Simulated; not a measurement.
# Timings for LiHS2: PBE and PBE0

LiHS2 has 4 atoms, and is taken here as neutral and with spin multiplicity 1. A geometry optimisation at the PBE0-D4/def2-TZVP level (94 basis functions) took 26 s, on 2 threads of an Arm Neoverse V1.

Neighbour distances at the start: S–S 1.99 Å, Li–S 2.40 to 2.43 Å, Li–H 1.73 Å. Geometry optimisation, run with an electronic-structure code. Settings: def2-TZVP (94 functions). PBE0-D4 took 26 s on 2 threads of an Arm Neoverse V1. Result: energy −804.28700 hartree, dipole 5.75 D.

Neighbour distances at the start: S–S 2.16 Å, Li–S 2.08 to 2.31 Å, Li–H 1.59 Å. Geometry optimisation, computed with an electronic-structure code. Settings: def2-SVP (50 functions). PBE-D4 took 12 s on 2 threads of an Arm Neoverse V1. Result: energy −803.93065 hartree, dipole 5.43 D.

The PBE0-D4/def2-TZVP run was launched with `dft run in.yaml --threads 2 --pin off --events-out ev --progress --plain --max-ram 4352MiB`.

Each time is the wall time of a single run on a host shared with other jobs, which makes it rough. The program was a development build of December 2026, and later builds may differ in speed. Unless noted, its times include a search for a lower state from other starts. Results belong to these settings; their convergence is not shown here.
